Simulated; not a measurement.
# Timings for EuCuO2: PBE, HSE06 and more

The system is a crystal of composition EuCuO2. A run at the HSE06 level (4 atoms, 6×6×6 k mesh) finished in 3.5 min, on 4 threads of an Intel Xeon Platinum 8488C (Sapphire Rapids), building on an earlier run.

Starting cell: 4 atoms, space group R-3m, edges of 5.943 Å, angles of 36°, 16.23 Å³ per atom. Relaxations at fixed volume, computed with an electronic-structure code. Further output: populations. Settings: an 8×8×8 k mesh; spin-polarised; started from an earlier run. Each one ran with 4 threads of an Arm Neoverse V2.
- LDA+U (plane waves to 420 eV with PAW; U = 6 eV on Eu): 24 s; gap 0.19 eV, net moment 6.00 μB
- r²SCAN+rVV10+U (plane waves to 500 eV with PAW; U = 4 eV on Eu): 47 s; gap 0.34 eV, net moment 6.00 μB

No ratio is drawn from the two times, since the runs differ in settings.

The cell is the same as at the start above. Single points with forces, stress, populations and fields on a grid, run with an electronic-structure code. Settings: plane waves to 420 eV with PAW; a 6×6×6 k mesh; spin-polarised. Hardware for each run: 4 threads of an Intel Xeon Platinum 8488C (Sapphire Rapids).
- PBE: 5.4 s; no gap, pressure −12.0 GPa, largest force 0.272 eV/Å, net moment 6.00 μB
- HSE06 (started from an earlier run; also DOS): 3.5 min; gap 1.92 eV, pressure −15.4 GPa, largest force 0.472 eV/Å, net moment 6.00 μB

No ratio is drawn from the two times, since the runs differ in settings. HSE06 gives a gap of 1.92 eV where PBE gives none.

The HSE06 run was launched with `dft run input.yaml --threads 4 --pin off --max-ram 6144MiB --backend cpu --events-out ev --progress --plain --runs-dir out`.

Times are wall-clock times, each measured once on a host shared with other jobs, which makes it rough. The times of the program are those of a development build of December 2026. With spin, its times can include a search for a lower state. Gaps are read on the k mesh, which can miss the band edges. The results hold for the settings shown, and need not be converged.
